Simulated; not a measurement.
# What r²SCAN and CCSD(T) cost for GaNH6O3

GaNH6O3 (SMILES [NH3+][O][GaH-]([OH])[OH]) has 11 atoms, and is taken here as neutral and with spin multiplicity 1. A run at the CCSD(T)/def2-SVP level (118 basis functions) took 28 s, on 2 threads of an Arm Neoverse V2. Every run below took under a minute.

Neighbour distances include: Ga–O 1.85 to 1.96 Å, N–O 1.38 Å, Ga–H 1.56 Å, O–H 0.96 Å. Single points, computed with an electronic-structure code. Hardware for each run: 2 threads of an Arm Neoverse V2.
- MP2 (def2-TZVPP, 256 functions; 13 frozen orbitals): 9.0 s; energy −2207.11596 hartree, correlation energy −1.19963 hartree
- CCSD(T) (def2-SVP, 118 functions; 13 frozen orbitals): 28 s; energy −2206.32906 hartree, correlation energy −1.01745 hartree

No ratio is drawn from the two times, since the runs differ in settings.

Another geometry was used too. Neighbour distances include: Ga–O 1.81 to 2.00 Å, N–O 1.39 Å, Ga–H 1.51 Å, O–H 0.95 Å. Single point, computed with an electronic-structure code. Settings: def2-SVP (118 functions); no search from other starts. r²SCAN-D4 took 2.9 s on 2 threads of an Arm Neoverse V2. Result: energy −2208.28328 hartree, HOMO–LUMO gap 6.60 eV.

The CCSD(T)/def2-SVP run was launched with `dft run input.yaml --threads 2 --pin off --max-ram 5220MiB --events-out events.jsonl --progress --plain --runs-dir runs`.

Times are wall-clock times, each measured once on a host shared with other jobs, which makes it rough. The times of the program are those of a development build of December 2026. Unless noted, its times include a search for a lower state from other starts. The results hold for the settings shown, and need not be converged.
